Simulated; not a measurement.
# What HF and r²SCAN cost for C2H5BrLiSi

C2H5BrLiSi (SMILES Br[SiH]1[LiH]2[CH2][CH]21) has 10 atoms, and is taken here as neutral and with spin multiplicity 2. A run at the r²SCAN-D4/def2-SVP level (112 basis functions) took 8.7 s, on 2 threads of an Intel Xeon at 2.5 GHz (Skylake/Cascade Lake). Every run below took under ten seconds.

Neighbour distances include: Si–Br 2.24 Å, Si–C 1.86 Å, Li–Si 2.59 Å, C–C 1.33 Å. Single points, computed with an electronic-structure code. Settings: unrestricted. Hardware for each run: 2 threads of an Intel Xeon at 2.5 GHz (Skylake/Cascade Lake).

| Method | Basis | Energy (hartree) | Wall time | Notes |
| --- | --- | --- | --- | --- |
| r²SCAN-D4 | def2-SVP (112 functions) | −2949.76241 | 8.7 s | no search from other starts |
| HF | STO-3G (47 functions) | −2915.28868 | 1.2 s |  |

No cost ratio is given, since the runs differ in settings. ⟨S²⟩ of the unrestricted determinant reaches 0.91, against 0.75 for a pure spin state.

The r²SCAN-D4/def2-SVP run was launched with `dft run input.yaml --threads 2 --pin off --max-ram 4350MiB --events-out events.jsonl --progress --plain --runs-dir runs`.

Times are wall-clock times, each measured once on a shared host, where other jobs can slow it. The times of the program are those of a development build of December 2026. Unless noted, its times include a search for a lower state from other starts. Results belong to these settings; their convergence is not shown here.
